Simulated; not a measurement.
# How long does CCSD(T) take for C4H4F2N2O?

C4H4F2N2O (SMILES FC(F)Oc1cn[nH]c1) has 13 atoms, and is taken here as neutral and with spin multiplicity 1. A run at the CCSD(T)/def2-SVP level (146 basis functions) took 44 s, on 4 threads of an Arm Neoverse V2. Every run below took under a minute.

Neighbour distances include: C–F 1.33 to 1.35 Å, C–O 1.36 Å, N–N 1.33 Å, C–N 1.32 to 1.35 Å. Single points, run with an electronic-structure code. Hardware for each run: 4 threads of an Arm Neoverse V2.

| Method | Basis | Energy (hartree) | Correlation energy (hartree) | Wall time | Notes |
| --- | --- | --- | --- | --- | --- |
| MP2 | def2-TZVPP (335 functions) | −538.38050 | −1.75984 | 8.7 s | 9 frozen orbitals |
| CCSD(T) | def2-SVP (146 functions) | −537.45214 | −1.46991 | 44 s | 9 frozen orbitals |

No ratio is drawn from the two times, since the runs differ in settings.

Another geometry was used too. Neighbour distances include: C–F 1.34 to 1.36 Å, C–O 1.35 to 1.38 Å, N–N 1.32 Å, C–N 1.32 to 1.35 Å. Single point, computed with an electronic-structure code. Settings: def2-SVP (146 functions); no search from other starts. r²SCAN-D4 took 1.7 s on 4 threads of an Arm Neoverse V2. Result: energy −538.54513 hartree.

The CCSD(T)/def2-SVP run was launched with `dft run input.yaml --threads 4 --pin off --max-ram 7830MiB --events-out events.jsonl --progress --plain --runs-dir runs`.

Times are wall-clock times, each measured once on a host shared with other jobs, which makes it rough. The program was a development build of December 2026, and later builds may differ in speed. Unless noted, its times include a search for a lower state from other starts. The results hold for the settings shown, and need not be converged.
